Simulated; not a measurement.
# C2H3OS at 6 levels of theory: results, times and hardware

C2H3OS has 7 atoms, and is taken here with a charge of +1 and with spin multiplicity 1. A run at the CCSD(T)/def2-TZVPP level (177 basis functions) needed 83 s, on 2 threads of an Intel Xeon Platinum 8175M (Skylake). Every run below took under five minutes.

Neighbour distances: C–S 1.57 Å, C–C 1.32 Å, O–H 0.97 to 1.08 Å. No bond of normal length joins C2S and H3O, which come within 1.87 Å. Single points, computed with an electronic-structure code. Settings: def2-TZVPP (177 functions). Hardware for each run: 2 threads of an Intel Xeon Platinum 8175M (Skylake).
- PBE-D4: 5.5 s; energy −550.65841 hartree
- r²SCAN-D4: 8.5 s; energy −550.88565 hartree
- B3LYP-D4: 6.0 s; energy −551.02729 hartree
- PBE0-D4: 6.0 s; energy −550.68231 hartree, HOMO–LUMO gap 2.07 eV
- ωB97M-V: 27 s; energy −550.92427 hartree
- CCSD(T) (8 frozen orbitals): 83 s; energy −550.23389 hartree, correlation energy −0.76807 hartree

On like hardware and at like settings, r²SCAN-D4 took about 1.5 times as long as PBE-D4, ωB97M-V about 4.8 times and CCSD(T) about 15 times.

The CCSD(T) run was launched with `dft run in.yaml --threads 2 --pin off --events-out ev --progress --plain --max-ram 4352MiB`.

Each time is the wall time of a single run on a shared host, where other jobs can slow it. The times of the program are those of a development build of December 2026. Unless noted, its times include a search for a lower state from other starts. The results hold for the settings shown, and need not be converged.
